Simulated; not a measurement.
# The cost of calculations on C4H7F3NSi

C4H7F3NSi (SMILES C=[N+](C)C=C[Si](F)(F)F) has 16 atoms, and is taken here with a charge of +1 and with spin multiplicity 1. A run at the CCSD(T)/def2-SVP level (165 basis functions) took 91 s, on 4 threads of an Arm Neoverse V1. Every run below took under five minutes.

Neighbour distances include: Si–F 1.58 to 1.61 Å, Si–C 1.86 Å, C–N 1.29 to 1.47 Å, C–C 1.34 Å. Single points, run with an electronic-structure code. Each run used 4 threads of an Arm Neoverse V1.

| Method | Basis | Energy (hartree) | Correlation energy (hartree) | Wall time | Notes |
| --- | --- | --- | --- | --- | --- |
| MP2 | def2-TZVPP (388 functions) | −799.11889 | −1.69653 | 17 s | 13 frozen orbitals |
| CCSD(T) | def2-SVP (165 functions) | −798.11163 | −1.42960 | 91 s | 13 frozen orbitals |

No ratio is drawn from the two times, since the runs differ in settings.

Another geometry was used too. Neighbour distances include: Si–F 1.57 to 1.58 Å, Si–C 1.89 Å, C–N 1.27 to 1.44 Å, C–C 1.33 Å. Single point, computed with an electronic-structure code. Settings: def2-SVP (165 functions); no search from other starts. r²SCAN-D4 took 2.4 s on 4 threads of an Arm Neoverse V1. Result: energy −799.54713 hartree.

The CCSD(T)/def2-SVP run was launched with `dft run input.yaml --threads 4 --pin off --max-ram 7830MiB --events-out events.jsonl --progress --plain --runs-dir runs`.

Times are wall-clock times, each measured once on a host shared with other jobs, which makes it rough. The program was a development build of December 2026, and later builds may differ in speed. Unless noted, its times include a search for a lower state from other starts. Results belong to these settings; their convergence is not shown here.
